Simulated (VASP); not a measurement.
# SrCaLaBiO6 at 2 levels of theory: results, times and hardware

The system is a crystal of composition SrCaLaBiO6. A run at the r²SCAN level (20 atoms, 4×4×3 k mesh) finished in 35 min in VASP, with 1 MPI rank on an Intel Xeon.

Cell: 20 atoms, space group P-4n2, edges of 5.977, 5.977 and 8.637 Å, angles of 90°, 15.43 Å³ per atom. Single points with forces, stress and field gradients, computed with VASP 6.6.1. Settings: plane waves to 520 eV with PAW (Bi_d, Ca_sv, La, O, Sr_sv); a 4×4×3 k mesh; no spin polarisation.

| Method | Gap (eV) | Pressure (GPa) | Largest force (eV/Å) | Wall time | Hardware |
| --- | --- | --- | --- | --- | --- |
| PBE | 2.04 | −0.9 | 0.159 | 19 min | 1 MPI rank, Intel Xeon (Emerald Rapids) |
| r²SCAN | 2.50 | −4.1 | 0.483 | 35 min | 1 MPI rank, Intel Xeon |

No cost ratio is given, since the runs differ in hardware. The gap is 0.46 eV wider with r²SCAN than with PBE. The time of r²SCAN includes a first step with PBE, which took 9.7 min.

Each step of the r²SCAN run was launched with `mpirun -np 1 vasp_std > vasp.out`.

Times are wall-clock times, each measured once on a shared host, where other jobs can slow it. Gaps are read on the k mesh, which can miss the band edges. Results belong to these settings; their convergence is not shown here.
